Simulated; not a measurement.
How long does r²SCAN take for TiV3O8?

The system is a crystal of composition TiV3O8. A run at the r²SCAN level (12 atoms, 8×14×4 k mesh) finished in 20 min, on 4 threads of an Intel Xeon at 2.5 GHz (Skylake/Cascade Lake).

Cell: 12 atoms, space group Pm, edges of 4.921, 2.888 and 9.407 Å, angles of 90°, 90.1° and 90°, 11.14 Å³ per atom. Single points with forces, stress, bands on a path, DOS, populations and fields on a grid, computed with an electronic-structure code. Settings: an 8×14×4 k mesh; spin-polarised. Hardware for each run: 4 threads of an Intel Xeon at 2.5 GHz (Skylake/Cascade Lake).

Method  Basis        Gap (eV)  Pressure (GPa)  Largest force (eV/Å)  Net moment (μB)  Wall time  Notes
PBE     PAW, 420 eV  none      0.0             0.006                 3.00             6.5 min    started from an earlier run
r²SCAN  PAW, 500 eV  none      −4.6            0.363                 3.00             20 min

No ratio is drawn from the two times, since the runs differ in settings.

The r²SCAN run was launched with:
    dft run input.yaml --threads 4 --pin off --max-ram 8192MiB --backend cpu --events-out ev --progress --plain --runs-dir out

Each time is the wall time of a single run on a shared host, where other jobs can slow it. The times of the program are those of a development build of December 2026. With spin, its times can include a search for a lower state. Some runs may not have reached the lowest state. Results belong to these settings; their convergence is not shown here.
